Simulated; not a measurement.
# AsH at 12 levels of theory: results, times and hardware

AsH has 2 atoms, and is taken here with a charge of +1 and with spin multiplicity 6, which need not be its ground state. A run at the full CI/cc-pVTZ level (57 basis functions) finished in 19 s, on 1 thread of an Arm Neoverse V2. Every run below took under a minute.

Neighbour distances: As–H 1.64 Å. Single points, run with an electronic-structure code. Settings: cc-pVTZ (57 functions). Hardware for each run: 1 thread of an Arm Neoverse V2.

| Method | Energy (hartree) | Correlation energy (hartree) | Wall time | Notes |
| --- | --- | --- | --- | --- |
| BLYP | −2235.62593 | – | 0.87 s | unrestricted |
| PBE | −2235.25780 | – | 0.69 s | unrestricted |
| r²SCAN | −2235.60841 | – | 1.4 s | unrestricted |
| HF | −2234.07603 | – | 0.33 s | unrestricted |
| B3LYP | −2235.62838 | – | 0.87 s | unrestricted |
| PBE0 | −2235.34011 | – | 0.93 s | unrestricted |
| ωB97M-V | −2235.47573 | – | 3.5 s | unrestricted |
| B2PLYP | −2235.19491 | – | 1.1 s | 14 frozen orbitals; unrestricted |
| RPA@PBE | −2234.16058 | −0.09756 | 0.84 s | 14 frozen orbitals; unrestricted |
| CCSD(T) | −2234.10619 | −0.03016 | 0.60 s | 14 frozen orbitals; unrestricted |
| CCSDT(Q) | −2234.10630 | −0.03026 | 4.2 s | 14 frozen orbitals; unrestricted |
| full CI | −2234.10427 | – | 19 s | 14 frozen orbitals; restricted open-shell |

No ratio to PBE is drawn for the higher levels, because of different settings or searches for a lower state. CCSDT(Q) lies 0.11 millihartree below CCSD(T).

The full CI run was launched with `dft run in.yaml --threads 1 --pin off --events-out ev --progress --plain --max-ram 2393MiB`.

Each time is the wall time of a single run on a host shared with other jobs, which makes it rough. The program was a development build of December 2026, and later builds may differ in speed. Unless noted, its times include a search for a lower state from other starts. Results belong to these settings; their convergence is not shown here.
